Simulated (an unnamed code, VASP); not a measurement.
# MgTl2O4: results and run times by method

The system is a crystal of composition MgTl2O4. A relaxation of cell and atoms at the r²SCAN+rVV10 level (7 atoms, 4×8×4 k mesh) finished in 67 s in the unnamed code, on 4 threads of an Arm Neoverse V1.

Starting cell: 7 atoms, space group P2/m, edges of 5.659, 3.327 and 5.381 Å, angles of 90°, 107.8° and 90°, 13.78 Å³ per atom. Relaxation of cell and atoms, computed with the unnamed code. Settings: plane waves to 500 eV with PAW; a 4×8×4 k mesh; no spin polarisation. r²SCAN+rVV10 took 67 s on 4 threads of an Arm Neoverse V1. Result: relaxed volume 13.57 Å³/atom, gap 0.38 eV.

The cell is the same as at the start above. Single point with forces and stress, run with VASP 6.6.1. Settings: plane waves to 600 eV with PAW (Mg, O, Tl_d); a 4×6×4 k mesh; no spin polarisation; PBEsol. Result: gap 0.03 eV, pressure −0.1 GPa, largest force 0.045 eV/Å.

The r²SCAN+rVV10 run was launched with `dft run input.yaml --threads 4 --pin off --max-ram 4608MiB --backend cpu --events-out ev --progress --plain --runs-dir out`.

Each time is the wall time of a single run on a shared host, where other jobs can slow it. The unnamed code was a development build of December 2026, and later builds may differ in speed. Gaps are read on the k mesh, which can miss the band edges. The results hold for the settings shown, and need not be converged.
